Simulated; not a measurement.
# C2HOS at 6 levels of theory: results, times and hardware

C2HOS (SMILES [O]C#CS) has 5 atoms, and is taken here as neutral and with spin multiplicity 2. A run at the CCSD(T)/def2-TZVPP level (149 basis functions) finished in 30 s, on 2 threads of an Intel Xeon Platinum 8259CL (Cascade Lake). Every run below took under a minute.

Neighbour distances: C–S 1.64 Å, C–O 1.17 Å, C–C 1.28 Å, S–H 1.35 Å. Single points, computed with an electronic-structure code. Settings: def2-TZVPP (149 functions); unrestricted. Hardware for each run: 2 threads of an Intel Xeon Platinum 8259CL (Cascade Lake).

| Method | Energy (hartree) | Correlation energy (hartree) | Wall time | Notes |
| --- | --- | --- | --- | --- |
| PBE-D4 | −549.88988 | – | 4.3 s |  |
| r²SCAN-D4 | −550.11796 | – | 9.5 s |  |
| B3LYP-D4 | −550.24444 | – | 3.9 s |  |
| PBE0-D4 | −549.91110 | – | 3.8 s |  |
| ωB97M-V | −550.14886 | – | 9.0 s |  |
| CCSD(T) | −549.43900 | −0.73687 | 30 s | 8 frozen orbitals |

No ratio to PBE-D4 is drawn for the higher levels, because of different settings or searches for a lower state.

The CCSD(T) run was launched with `dft run in.yaml --threads 2 --pin off --events-out ev --progress --plain --max-ram 4352MiB`.

Each time is the wall time of a single run on a shared host, where other jobs can slow it. The program was a development build of December 2026, and later builds may differ in speed. Unless noted, its times include a search for a lower state from other starts. Results belong to these settings; their convergence is not shown here.
